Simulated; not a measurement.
# C4AgN4: results and run times by method

C4AgN4 has 9 atoms, and is taken here with a charge of −3 and with spin multiplicity 1. A run at the RPA@PBE/def2-TZVPD level (336 basis functions) took 27 s, on 4 threads of an Intel Xeon at 2.5 GHz, building on an earlier run.

Neighbour distances: Ag–C 2.32 to 2.34 Å, C–N 1.18 Å. Single points, run with an electronic-structure code. Settings: core potential. Each one ran with 4 threads of an Intel Xeon at 2.5 GHz.

| Method | Basis | Energy (hartree) | Correlation energy (hartree) | HOMO–LUMO gap (eV) | Wall time | Notes |
| --- | --- | --- | --- | --- | --- | --- |
| PBE-D4 | def2-TZVPD (336 functions) | −517.97492 | – | 3.64 | 6.0 s | no search from other starts; started from an earlier run |
| r²SCAN-D4 | def2-TZVPD (336 functions) | −518.23185 | – | 4.39 | 12 s | no search from other starts; started from an earlier run |
| HF | def2-TZVPD (336 functions) | −515.32053 | – | 10.43 | 9.5 s | no search from other starts; started from an earlier run |
| PBE0-D4 | def2-TZVPD (336 functions) | −517.93800 | – | 5.47 | 12 s | no search from other starts; started from an earlier run |
| r²SCAN0-D4 | def2-TZVPD (336 functions) | −518.12353 | – | 6.00 | 15 s | no search from other starts; started from an earlier run |
| ωB97M-V | def2-TZVPD (336 functions) | −518.25296 | – | 8.46 | 37 s | no search from other starts; started from an earlier run; also forces |
| PBE0-DH | def2-mTZVP (185 functions) | −517.78772 | – | – | 28 s | 8 frozen orbitals; also forces |
| MP2 | def2-TZVPD (336 functions) | −517.21343 | −1.89289 | – | 19 s | 8 frozen orbitals; no search from other starts; started from an earlier run |
| RPA@PBE | def2-TZVPD (336 functions) | −517.97800 | −2.76476 | – | 27 s | 8 frozen orbitals; no search from other starts; started from an earlier run |

No ratio to PBE-D4/def2-TZVPD is drawn for the higher levels, because of different settings or a start from an earlier run. The highest filled level lies above zero in at least one run, where the extra charge is then held only by the finite basis.

The RPA@PBE/def2-TZVPD run was launched with `dft run in.yaml --threads 4 --pin off --events-out ev --progress --plain --max-ram 4787MiB`.

Times are wall-clock times, each measured once on a shared host, where other jobs can slow it. The times of the program are those of a development build of December 2026. Unless noted, its times include a search for a lower state from other starts. Results belong to these settings; their convergence is not shown here.
